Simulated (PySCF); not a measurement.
# C2N2 at 3 levels of theory: results, times and hardware

C2N2 (SMILES N#C[C]=[N-]) has 4 atoms, and is taken here with a charge of −1 and with spin multiplicity 2. A run at the B3LYP-D3(BJ)/ma-def2-TZVP level (140 basis functions) finished in 3.1 s in PySCF, on 1 thread of an AMD EPYC 7B13 (Zen 3). Every run below took under ten seconds.

Neighbour distances: C–N 1.20 Å, C–C 1.37 Å. Single points, run with PySCF 2.14.0 (with in-house routines). Settings: ma-def2-TZVP (140 functions); unrestricted; density fitting. Each one ran with 1 thread of an AMD EPYC 7B13 (Zen 3).

| Method | Energy (hartree) | Wall time |
| --- | --- | --- |
| B3LYP-D3(BJ) | −185.75248 | 3.1 s |
| LC-ωPBE | −185.59094 | 6.5 s |
| PBE0-D3(BJ) | −185.52311 | 3.1 s |

The highest filled level lies above zero in at least one run, where the extra charge is then held only by the finite basis.

Times are wall-clock times, each measured once on a host shared with other jobs, which makes it rough. The results hold for the settings shown, and need not be converged.
